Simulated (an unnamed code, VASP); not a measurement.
# Timings for W8Si16: r²SCAN

The system is a slab of composition W8Si16. A relaxation of the atoms at the r²SCAN level (24 atoms, 8×6×1 k mesh) needed 14 min in the unnamed code, on 4 threads of an AMD EPYC 7R43 (Zen 3).

Starting cell: 24 atoms, edges of 4.515, 6.404 and 25.833 Å, angles of 90°, 90° and 80.2°. Relaxation of the atoms, run with the unnamed code. Further output: fields on a grid. Settings: plane waves to 500 eV with PAW; an 8×6×1 k mesh; no spin polarisation. r²SCAN took 14 min on 4 threads of an AMD EPYC 7R43 (Zen 3). Result: no gap.

Another structure of this composition: 24 atoms, edges of 6.386, 6.386 and 23.486 Å, angles of 90°. Single point with forces and stress, computed with VASP 6.6.1. Settings: plane waves to 520 eV with PAW (Si, W_sv); a 5×5×1 k mesh; no spin polarisation; PBE-D3(BJ). Result: no gap, largest force 0.116 eV/Å.

The r²SCAN run was launched with `dft run input.yaml --threads 4 --pin off --max-ram 10240MiB --backend cpu --events-out ev --progress --plain --runs-dir out`.

Times are wall-clock times, each measured once on a host shared with other jobs, which makes it rough. The times of the unnamed code are those of a development build of December 2026. Results belong to these settings; their convergence is not shown here.
